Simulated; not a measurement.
# B2NH4 at 6 levels of theory: results, times and hardware

B2NH4 (SMILES BB[NH-]) has 7 atoms, and is taken here with a charge of −1 and with spin multiplicity 1. A run at the CCSD(T)/def2-TZVPPD level (179 basis functions) needed 41 s, on 2 threads of an Arm Neoverse N1.

Neighbour distances: B–N 1.38 Å, B–B 1.69 Å, N–H 1.02 Å, B–H 1.22 to 1.25 Å. Single points, run with an electronic-structure code. Settings: def2-TZVPPD (179 functions). Each one ran with 2 threads of an Arm Neoverse N1.

| Method | Energy (hartree) | Correlation energy (hartree) | HOMO–LUMO gap (eV) | Wall time | Notes |
| --- | --- | --- | --- | --- | --- |
| PBE-D4 | −106.72524 | – | – | 2.9 s |  |
| r²SCAN-D4 | −106.80786 | – | – | 4.8 s |  |
| B3LYP-D4 | −106.90402 | – | – | 3.3 s |  |
| PBE0-D4 | −106.73661 | – | 3.86 | 3.0 s |  |
| ωB97M-V | −106.82154 | – | – | 11 s |  |
| CCSD(T) | −106.63009 | −0.49120 | – | 41 s | 3 frozen orbitals |

On like hardware and at like settings, r²SCAN-D4 took about 1.6 times as long as PBE-D4, ωB97M-V about 3.7 times and CCSD(T) about 14 times.

Neighbour distances at the start: B–N 1.37 Å, B–B 1.66 Å, N–H 1.03 Å, B–H 1.19 to 1.27 Å. Geometry optimisations, run with an electronic-structure code.

| Method | Basis | Energy (hartree) | Wall time | Hardware |
| --- | --- | --- | --- | --- |
| r²SCAN-D4 | def2-TZVP (117 functions) | −106.80329 | 11 s | 2 threads, Arm Neoverse V2 |
| PBE0-D4 | def2-TZVPD (147 functions) | −106.73539 | 64 s | 2 threads, Arm Neoverse N1 |

No cost ratio is given, since the runs differ in hardware and settings.

The CCSD(T)/def2-TZVPPD run was launched with `dft run in.yaml --threads 2 --pin off --events-out ev --progress --plain --max-ram 4352MiB`.

Times are wall-clock times, each measured once on a shared host, where other jobs can slow it. The program was a development build of December 2026, and later builds may differ in speed. Unless noted, its times include a search for a lower state from other starts. The results hold for the settings shown, and need not be converged.
